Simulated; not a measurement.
# How long does HSE06 take for Ga64NO94?

The system is a supercell of composition Ga64NO94 with a charge of +1 per cell. A run at the HSE06 level (159 atoms, 1×1×1 k mesh) finished in 58 s, on one NVIDIA H100 GPU and 4 threads of an AMD EPYC 7R13 (Zen 3), building on an earlier run. Every run below took under a minute.

Cell: 159 atoms, edges of 12.456, 12.333 and 11.754 Å, angles of 90°, 103.7° and 90°, 11.03 Å³ per atom. Single points with forces, computed with an electronic-structure code. Settings: no spin polarisation. Hardware for each run: one NVIDIA H100 GPU and 4 threads of an AMD EPYC 7R13 (Zen 3).

| Method | Basis | k mesh | Gap (eV) | Largest force (eV/Å) | Wall time | Notes |
| --- | --- | --- | --- | --- | --- | --- |
| PBE | PAW (an earlier set), 420 eV | 2×2×2 shifted | 2.04 | 0.041 | 35 s | started from an earlier run; also populations and analysis of states |
| r²SCAN | PAW (an earlier set), 500 eV | 1×1×1 | 2.04 | 0.334 | 7.9 s |  |
| HSE06 | PAW (an earlier set), 420 eV | 1×1×1 | 2.86 | 0.510 | 58 s | started from an earlier run; also populations and analysis of states |

No ratio to PBE is drawn for r²SCAN or HSE06, since the runs differ in settings.

Each time is the wall time of a single run on a host shared with other jobs, which makes it rough. Other jobs may have used the GPU too. The times of the program are those of a development build of December 2026. Gaps lie between the cell's highest filled and lowest empty level on the k mesh. The results hold for the settings shown, and need not be converged.
